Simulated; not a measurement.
# How long does HSE06 take for MgGa46O72?

The system is a supercell of composition MgGa46O72 with a charge of −1 per cell. A run at the HSE06 level (119 atoms, 1×1×1 shifted k mesh) took 4.3 min, on one NVIDIA H100 GPU and 4 threads of an AMD EPYC 7R13 (Zen 3). Every run below took under five minutes.

Cell: 119 atoms, edges of 12.277, 9.142 and 11.621 Å, angles of 90°, 103.7° and 90°, 10.65 Å³ per atom. Single point with forces, populations and analysis of states, run with an electronic-structure code. Settings: plane waves to 420 eV with PAW; a 1×1×1 shifted k mesh; spin-polarised; symmetry off. HSE06 took 4.3 min on one NVIDIA H100 GPU and 4 threads of an AMD EPYC 7R13 (Zen 3). Result: gap 1.14 eV, largest force 1.425 eV/Å, net moment 3.00 μB.

The forces show that the atoms are well away from equilibrium.

Starting cell: 119 atoms, edges of 12.277, 9.142 and 11.621 Å, angles of 90°, 103.7° and 90°, 10.65 Å³ per atom. Its atoms' positions may differ from those above. Relaxation of the atoms, computed with an electronic-structure code. Further output: populations. Settings: plane waves to 420 eV with PAW; a 1×1×1 shifted k mesh; spin-polarised; symmetry off. PBEsol took 46 s on one NVIDIA H100 GPU and 4 threads of an AMD EPYC 7R13 (Zen 3). Result: gap 0.14 eV, net moment 3.00 μB.

The HSE06 run was launched with `dft run in.yaml --threads 4 --pin off --max-ram 61750MiB --runs-dir r --events-out ev --progress --plain --backend cuda --devices 0, --max-vram 37GiB`.

Each time is the wall time of a single run on a host shared with other jobs, which makes it rough. Other jobs may have used the GPU too. The times of the program are those of a development build of December 2026. With spin, its times can include a search for a lower state. Gaps lie between the cell's highest filled and lowest empty level on the k mesh. The results hold for the settings shown, and need not be converged.
